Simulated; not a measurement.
# The cost of calculations on CsMnO4

The system is a periodic cell of composition CsMnO4. A run at the r²SCAN+U level (24 atoms, 3×4×3 k mesh) took 17 s, on 6 threads of an Intel Xeon 6975P-C (Granite Rapids).

Starting cell: 24 atoms, space group Pnma, edges of 9.955, 5.789 and 7.953 Å, angles of 90°, 19.10 Å³ per atom. Relaxation of cell and atoms, run with an electronic-structure code. Settings: plane waves to 420 eV with PAW; a 4×4×4 k mesh; no spin polarisation. PBE took 18 min on 4 threads of an Intel Xeon at 2.5 GHz (Skylake/Cascade Lake). Result: relaxed volume 20.93 Å³/atom, gap 2.21 eV.

Another cell: 24 atoms, space group Pnma, edges of 10.063, 5.801 and 7.944 Å, angles of 90°, 19.32 Å³ per atom. Single point with forces and stress, run with an electronic-structure code. Settings: plane waves to 500 eV with PAW (an earlier set); a 3×4×3 k mesh; no spin polarisation. r²SCAN+U (U = 2.7 eV on Mn) took 17 s on 6 threads of an Intel Xeon 6975P-C (Granite Rapids). Result: gap 2.41 eV, pressure −1.5 GPa, largest force 0.630 eV/Å.

The forces show that the atoms are well away from equilibrium.

The r²SCAN+U run was launched with `dft run input.yaml --threads 6 --pin off --max-ram 14336MiB --backend cpu --events-out ev --progress --plain --runs-dir out`.

Each time is the wall time of a single run on a host shared with other jobs, which makes it rough. The program was a development build of December 2026, and later builds may differ in speed. Gaps are read on the k mesh, which can miss the band edges. The results hold for the settings shown, and need not be converged.
